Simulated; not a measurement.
# What PBE and CCSD(T) cost for C4H7B

C4H7B (SMILES BC=C1CC1) has 12 atoms, and is taken here as neutral and with spin multiplicity 1. A run at the CCSD(T)/def2-TZVPP level (253 basis functions) needed 90 s, on 4 threads of an Arm Neoverse V2. Every run below took under five minutes.

Neighbour distances: C–C 1.33 to 1.53 Å, B–C 1.53 Å, C–H 1.09 Å, B–H 1.20 Å. Single points, computed with an electronic-structure code. Hardware for each run: 4 threads of an Arm Neoverse V2.

| Method | Basis | Energy (hartree) | Correlation energy (hartree) | HOMO–LUMO gap (eV) | Dipole (D) | Wall time | Notes |
| --- | --- | --- | --- | --- | --- | --- | --- |
| PBE-D4 | def2-TZVPP (253 functions) | −181.21085 | – | 4.11 | 2.23 | 1.8 s | also forces |
| r²SCAN-D4 | def2-TZVPP (253 functions) | −181.34898 | – | 4.56 | 2.20 | 3.4 s | also forces |
| B3LYP-D4 | def2-TZVPP (253 functions) | −181.49107 | – | 5.68 | 2.10 | 3.1 s | also forces |
| PBE0-D4 | def2-TZVPP (253 functions) | −181.23945 | – | 6.10 | – | 1.9 s |  |
| ωB97X-V | def2-TZVPP (253 functions) | −181.41384 | – | 10.51 | – | 5.5 s |  |
| B2PLYP | def2-TZVPP (253 functions) | −181.28855 | – | – | – | 3.6 s | 5 frozen orbitals |
| MP2 | def2-QZVPP (495 functions) | −181.01557 | −0.79443 | – | – | 17 s | 5 frozen orbitals |
| CCSD(T) | def2-TZVPP (253 functions) | −181.03946 | −0.82632 | – | – | 90 s | 5 frozen orbitals |

On like hardware and at like settings, r²SCAN-D4/def2-TZVPP took about 1.9 times as long as PBE-D4/def2-TZVPP, and B3LYP-D4/def2-TZVPP about 1.7 times. No ratio to PBE-D4/def2-TZVPP is drawn for the other higher levels, since the runs differ in settings.

The CCSD(T)/def2-TZVPP run was launched with `dft run in.yaml --threads 4 --pin off --events-out ev --progress --plain --max-ram 10444MiB`.

Each time is the wall time of a single run on a host shared with other jobs, which makes it rough. The times of the program are those of a development build of December 2026. Unless noted, its times include a search for a lower state from other starts. The results hold for the settings shown, and need not be converged.
